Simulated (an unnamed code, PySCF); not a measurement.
# B2H4: results and run times by method

B2H4 (SMILES B[BH2-]) has 6 atoms, and is taken here with a charge of −1 and with spin multiplicity 2. A run at the full CI/STO-3G level (14 basis functions) took 4.2 s in the unnamed code, on 1 thread of an Arm Neoverse V2.

Neighbour distances: B–B 1.58 Å, B–H 1.23 Å. Single points, run with the unnamed code. Settings: STO-3G (14 functions); unrestricted. Hardware for each run: 1 thread of an Arm Neoverse V2.

| Method | Energy (hartree) | Correlation energy (hartree) | Wall time | Notes |
| --- | --- | --- | --- | --- |
| BLYP | −51.26233 | – | 1.1 s |  |
| PBE | −51.20650 | – | 1.1 s |  |
| r²SCAN | −51.26764 | – | 2.8 s |  |
| HF | −50.86138 | – | 0.06 s |  |
| B3LYP | −51.32259 | – | 1.0 s |  |
| PBE0 | −51.22720 | – | 1.1 s |  |
| ωB97M-V | −51.26912 | – | 13 s |  |
| B2PLYP | −51.18357 | – | 1.2 s | 2 frozen orbitals |
| MP2 | −50.93461 | −0.07323 | 0.06 s | 2 frozen orbitals |
| RPA@PBE | −51.03064 | −0.17372 | 1.3 s | 2 frozen orbitals |
| CCSD(T) | −50.96468 | −0.10330 | 0.12 s | 2 frozen orbitals |
| CCSDT | −50.96498 | −0.10360 | 0.40 s | 2 frozen orbitals |
| CCSDT(Q) | −50.96502 | −0.10364 | 0.58 s | 2 frozen orbitals |
| CCSDTQ | −50.96503 | −0.10364 | 15 s | 2 frozen orbitals |
| full CI | −50.96501 | – | 4.2 s | 2 frozen orbitals |

No ratio to PBE is drawn for the higher levels, because of different settings or searches for a lower state. CCSDTQ lies 0.35 millihartree below CCSD(T).

The geometry is the same as above. Single points, computed with PySCF 2.14.0. Settings: STO-6G (14 functions); unrestricted. Hardware for each run: 1 thread of an Intel Xeon Platinum 8259CL (Cascade Lake).

| Method | Energy (hartree) | Correlation energy (hartree) | Notes |
| --- | --- | --- | --- |
| PBE | −51.72552 | – |  |
| r²SCAN | −51.78843 | – |  |
| PBE0 | −51.74387 | – |  |
| B2PLYP | −51.70264 | – | 2 frozen orbitals |
| MP2 | −51.44927 | −0.07403 | 2 frozen orbitals |
| CISD | −51.47434 | −0.09910 | 2 frozen orbitals |
| CCSD(T) | −51.47964 | −0.10441 | 2 frozen orbitals |
| CCSDT | −51.47995 | −0.10471 | 2 frozen orbitals |

The highest filled level lies above zero in at least one run, where the extra charge is then held only by the finite basis. CCSDT lies 0.31 millihartree below CCSD(T).

The full CI/STO-3G run was launched with `dft run in.yaml --threads 1 --pin off --max-ram 2610MiB --events-out events.jsonl --progress --plain --runs-dir runs`.

Each time is the wall time of a single run on a shared host, where other jobs can slow it. The unnamed code was a development build of December 2026, and later builds may differ in speed. Unless noted, its times include a search for a lower state from other starts. Results belong to these settings; their convergence is not shown here.
